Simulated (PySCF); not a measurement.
# How long does PBE0 take for C4H10NO?

C4H10NO (SMILES COC1CC[NH2+]1) has 16 atoms, and is taken here with a charge of +1 and with spin multiplicity 1. A TDDFT calculation at the PBE0/def2-SVPD level (203 basis functions) needed 39 s in PySCF, on 1 thread of an Arm Neoverse N1. Every run below took under a minute.

Neighbour distances include: C–O 1.34 to 1.43 Å, C–N 1.49 to 1.58 Å, C–C 1.53 to 1.54 Å, N–H 1.02 to 1.03 Å. TDDFT calculations with polarisability, run with PySCF 2.14.0 (with in-house routines). Settings: density fitting. Each run used 1 thread of an Arm Neoverse N1.

| Method | Basis | Lowest singlet excitation (eV) | HOMO–LUMO gap (eV) | Wall time | Notes |
| --- | --- | --- | --- | --- | --- |
| PBE0 | def2-SVPD (203 functions) | 7.65 | 8.78 | 39 s | 6 singlets and 2 triplets |
| ωB97X-D | Sadlej pVTZ (234 functions) | 7.99 | 11.97 | 54 s | 3 singlets and 2 triplets |

No cost ratio is given, since the runs differ in settings.

Times are wall-clock times, each measured once on a shared host, where other jobs can slow it. Results belong to these settings; their convergence is not shown here.
